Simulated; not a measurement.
Timings for W9: PBE, r²SCAN and more

The system is a slab of composition W9. A relaxation of the atoms at the r²SCAN level (9 atoms, 16×16×1 k mesh) needed 1.7 min, on 8 threads of an AMD EPYC 9R45 (Zen 5). Every run below took under five minutes.

Starting cell: 9 atoms, edges of 2.741, 2.741 and 33.904 Å, angles of 90°, 90° and 70.5°. Relaxations of the atoms, run with an electronic-structure code. Further output: fields on a grid. Settings: a 16×16×1 k mesh; no spin polarisation.

Method  Basis        Gap (eV)  Wall time  Hardware
LDA     PAW, 420 eV  none      2.7 min    8 threads, AMD EPYC (Zen 3)
PBE     PAW, 420 eV  none      1.8 min    8 threads, Arm Neoverse V1
r²SCAN  PAW, 500 eV  none      1.7 min    8 threads, AMD EPYC 9R45 (Zen 5)

No ratio to PBE is drawn for r²SCAN, since the runs differ in hardware and settings.

The r²SCAN run was launched with:
    dft run input.yaml --threads 8 --pin off --max-ram 20480MiB --backend cpu --events-out ev --progress --plain --runs-dir out

Times are wall-clock times, each measured once on a host shared with other jobs, which makes it rough. The times of the program are those of a development build of December 2026. Results belong to these settings; their convergence is not shown here.
